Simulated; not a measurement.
# NaIn32P32: results and run times by method

The system is a supercell of composition NaIn32P32 with a charge of +1 per cell. A run at the HSE06 level (65 atoms, 1×1×1 shifted k mesh) finished in 62 s, on one NVIDIA H100 GPU and 4 threads of an AMD EPYC 7R13 (Zen 3).

Cell: 65 atoms, edges of 11.756 Å, angles of 90°, 25.00 Å³ per atom. Single point with forces, populations, fields on a grid and analysis of states, run with an electronic-structure code. Settings: plane waves to 420 eV with PAW; a 1×1×1 shifted k mesh; no spin polarisation; symmetry off. HSE06 took 62 s on one NVIDIA H100 GPU and 4 threads of an AMD EPYC 7R13 (Zen 3). Result: gap 2.52 eV, largest force 0.060 eV/Å.

Cell: 65 atoms, edges of 11.756 Å, angles of 90°, 25.00 Å³ per atom. Its atoms' positions may differ from those above. Single point with forces, populations and analysis of states, computed with an electronic-structure code. Settings: plane waves to 500 eV with PAW; a 1×1×1 shifted k mesh; no spin polarisation; symmetry off. r²SCAN took 6.8 s on one NVIDIA GB300 GPU and 8 threads of an Arm Neoverse V2. Result: gap 2.12 eV, largest force 0.049 eV/Å.

The HSE06 run was launched with `dft run in.yaml --threads 4 --pin off --max-ram 42750MiB --runs-dir r --events-out ev --progress --plain --backend cuda --devices 0, --max-vram 37GiB`.

Times are wall-clock times, each measured once on a shared host, where other jobs can slow it. Other jobs may have used the GPU too. The times of the program are those of a development build of December 2026. Gaps lie between the cell's highest filled and lowest empty level on the k mesh. Results belong to these settings; their convergence is not shown here.
